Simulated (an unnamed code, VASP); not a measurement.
# What r²SCAN cost for RbInBr4

The system is a crystal of composition RbInBr4. A relaxation of cell and atoms at the r²SCAN+rVV10 level (6 atoms, 4×4×6 k mesh) needed 3.9 min in the unnamed code, on 2 threads of an Intel Xeon at 2.5 GHz (Skylake/Cascade Lake).

Starting cell: 6 atoms, space group Cmmm, edges of 7.372, 7.372 and 4.164 Å, angles of 90°, 90° and 91.8°, 37.69 Å³ per atom. Relaxation of cell and atoms, run with the unnamed code. Settings: plane waves to 500 eV with PAW; a 4×4×6 k mesh; no spin polarisation. r²SCAN+rVV10 took 3.9 min on 2 threads of an Intel Xeon at 2.5 GHz (Skylake/Cascade Lake). Result: relaxed volume 37.16 Å³/atom, gap 2.40 eV.

The cell is the same as at the start above. Single point with forces and stress, computed with VASP 6.6.1. Settings: plane waves to 500 eV with PAW (Br, In_d, Rb_sv); a 4×4×4 k mesh; no spin polarisation; PBEsol. Result: gap 1.84 eV, pressure 0.1 GPa, largest force 0.007 eV/Å.

The r²SCAN+rVV10 run was launched with `dft run input.yaml --threads 2 --pin off --max-ram 2211MiB --backend cpu --events-out ev --progress --plain --runs-dir out`.

Each time is the wall time of a single run on a host shared with other jobs, which makes it rough. The times of the unnamed code are those of a development build of December 2026. Gaps are read on the k mesh, which can miss the band edges. Results belong to these settings; their convergence is not shown here.
